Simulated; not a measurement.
# The cost of calculations on Cu2Br2

Cu2Br2 has 4 atoms, and is taken here with a charge of −1 and with spin multiplicity 2. A run at the PBE0-D4/def2-TZVPD level (210 basis functions) took 23 s, on 4 threads of an Arm Neoverse N1. Every run below took under a minute.

Neighbour distances: Cu–Br 2.37 Å, Cu–Cu 2.29 Å. Single points, computed with an electronic-structure code. Settings: def2-TZVPD (210 functions); unrestricted; no search from other starts. Hardware for each run: 4 threads of an Arm Neoverse N1.
- PBE-D4 (started from an earlier run): 11 s; energy −8428.30343 hartree
- r²SCAN-D4 (started from an earlier run): 29 s; energy −8429.50175 hartree
- PBE0-D4: 23 s; energy −8428.46791 hartree

No ratio to PBE-D4 is drawn for r²SCAN-D4 or PBE0-D4, because of different settings or a start from an earlier run. The highest filled level lies above zero in at least one run, where the extra charge is then held only by the finite basis.

The PBE0-D4 run was launched with `dft run in.yaml --threads 4 --pin off --events-out ev --progress --plain --max-ram 4787MiB`.

Times are wall-clock times, each measured once on a shared host, where other jobs can slow it. The program was a development build of December 2026, and later builds may differ in speed. The results hold for the settings shown, and need not be converged.
